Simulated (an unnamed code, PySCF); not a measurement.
How long does PBE0 take for C4H5FOS?

C4H5FOS (SMILES O=S1C=C(F)CC1) has 12 atoms, and is taken here as neutral and with spin multiplicity 1. A TDDFT calculation at the PBE0/def2-SVPD level (193 basis functions) finished in 18 s in PySCF, on 1 thread of an Arm Neoverse V2.

Neighbour distances include: S–O 1.46 Å, C–S 1.82 to 1.87 Å, C–F 1.34 Å, C–C 1.32 to 1.52 Å. Single points, run with the unnamed code. Each run used 2 threads of an Intel Xeon at 2.7 GHz.

Method     Basis                     Energy (hartree)  Notes
r²SCAN-D4  def2-SVP (127 functions)  −728.03987        no search from other starts
HF         STO-3G (44 functions)     −717.39340

Another geometry was used too. Neighbour distances include: S–O 1.50 Å, C–S 1.92 to 1.99 Å, C–F 1.34 Å, C–C 1.33 to 1.54 Å. TDDFT calculation with polarisability, run with PySCF 2.14.0 (with in-house routines). Settings: def2-SVPD (193 functions); density fitting. PBE0 (5 singlets and 2 triplets) took 18 s on 1 thread of an Arm Neoverse V2. Result: lowest singlet excitation 4.93 eV, HOMO–LUMO gap 6.45 eV.

The r²SCAN-D4/def2-SVP run was launched with:
    dft run input.yaml --threads 2 --pin off --max-ram 4350MiB --events-out events.jsonl --progress --plain --runs-dir runs

Times are wall-clock times, each measured once on a shared host, where other jobs can slow it. The unnamed code was a development build of December 2026. Results belong to these settings; their convergence is not shown here.
